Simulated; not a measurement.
# What PBE and PBE0 cost for Li2I2

Li2I2 has 4 atoms, and is taken here with a charge of −1 and with spin multiplicity 2. A run at the PBE0-D4/def2-TZVPD level (152 basis functions) needed 8.0 s, on 4 threads of an Arm Neoverse V2. Every run below took under ten seconds.

Neighbour distances: Li–I 2.58 Å, Li–Li 2.83 Å. Single points, run with an electronic-structure code. Settings: def2-TZVPD (152 functions); unrestricted; core potential. Each one ran with 4 threads of an Arm Neoverse V2.
- PBE-D4 (no search from other starts; started from an earlier run): 2.1 s; energy −610.61165 hartree
- r²SCAN-D4 (no search from other starts; started from an earlier run): 6.0 s; energy −610.90614 hartree
- PBE0-D4: 8.0 s; energy −610.67401 hartree

No ratio to PBE-D4 is drawn for r²SCAN-D4 or PBE0-D4, because of different settings or a start from an earlier run. The highest filled level lies above zero in at least one run, where the extra charge is then held only by the finite basis.

The PBE0-D4 run was launched with `dft run in.yaml --threads 4 --pin off --events-out ev --progress --plain --max-ram 3916MiB`.

Each time is the wall time of a single run on a host shared with other jobs, which makes it rough. The program was a development build of December 2026, and later builds may differ in speed. Unless noted, its times include a search for a lower state from other starts. Results belong to these settings; their convergence is not shown here.
